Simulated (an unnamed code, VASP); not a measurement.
# Timings for In3BiN2: PBEsol, HSE06 and more

The system is a crystal of composition In3BiN2. A run at the HSE06 level (6 atoms, 4×4×4 k mesh) needed 2.0 min in the unnamed code, on 4 threads of an Arm Neoverse N1.

Cell: 6 atoms, space group Imm2, edges of 7.032 Å, angles of 151.1°, 57.4° and 131.6°, 20.81 Å³ per atom. Single points with forces and stress, computed with the unnamed code. Settings: no spin polarisation. Each one ran with 4 threads of an Arm Neoverse N1.

| Method | Basis | k mesh | Gap (eV) | Pressure (GPa) | Largest force (eV/Å) | Wall time |
| --- | --- | --- | --- | --- | --- | --- |
| r²SCAN | PAW, 500 eV | 6×6×6 | none | 0.1 | 0.064 | 24 s |
| HSE06 | PAW, 420 eV | 4×4×4 | none | −1.2 | 0.292 | 2.0 min |

No ratio is drawn from the two times, since the runs differ in settings.

The cell is the same as above. Single points with forces and stress, computed with VASP 6.6.1. Settings: a 6×6×6 k mesh; no spin polarisation.

| Method | Basis | Gap (eV) | Pressure (GPa) | Largest force (eV/Å) |
| --- | --- | --- | --- | --- |
| PBEsol | PAW (Bi_d, In_d, N), 600 eV | none | −0.9 | 0.076 |
| r²SCAN | PAW (Bi_d, In_d, N), 660 eV | none | 0.5 | 0.071 |

The HSE06 run was launched with `dft run input.yaml --threads 4 --pin off --max-ram 4608MiB --backend cpu --events-out ev --progress --plain --runs-dir out`.

Each time is the wall time of a single run on a host shared with other jobs, which makes it rough. The times of the unnamed code are those of a development build of December 2026. The 4×4×4 mesh is coarse, and a denser one would cost more. The results hold for the settings shown, and need not be converged.
